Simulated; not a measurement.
# Timings for MgMo22S48: r²SCAN and HSE06

The system is a supercell of composition MgMo22S48 with a charge of −4 per cell. A run at the HSE06 level (71 atoms, 1×1×1 shifted k mesh) finished in 20 s, on one NVIDIA H100 GPU and 4 threads of an AMD EPYC 7R13 (Zen 3). Every run below took under a minute.

Cell: 71 atoms, edges of 10.816, 10.816 and 12.083 Å, angles of 90°, 90° and 120°, 17.24 Å³ per atom. Single points with forces, computed with an electronic-structure code. Settings: a 1×1×1 shifted k mesh; no spin polarisation. Hardware for each run: one NVIDIA H100 GPU and 4 threads of an AMD EPYC 7R13 (Zen 3).
- r²SCAN (plane waves to 500 eV with PAW (an earlier set)): 4.3 s; gap 0.56 eV, largest force 0.246 eV/Å
- HSE06 (plane waves to 420 eV with PAW (an earlier set)): 20 s; gap 0.92 eV, largest force 0.629 eV/Å

No cost ratio is given, since the runs differ in settings.

Times are wall-clock times, each measured once on a host shared with other jobs, which makes it rough. Other jobs may have used the GPU too. The times of the program are those of a development build of December 2026. Gaps lie between the cell's highest filled and lowest empty level on the k mesh. The results hold for the settings shown, and need not be converged.
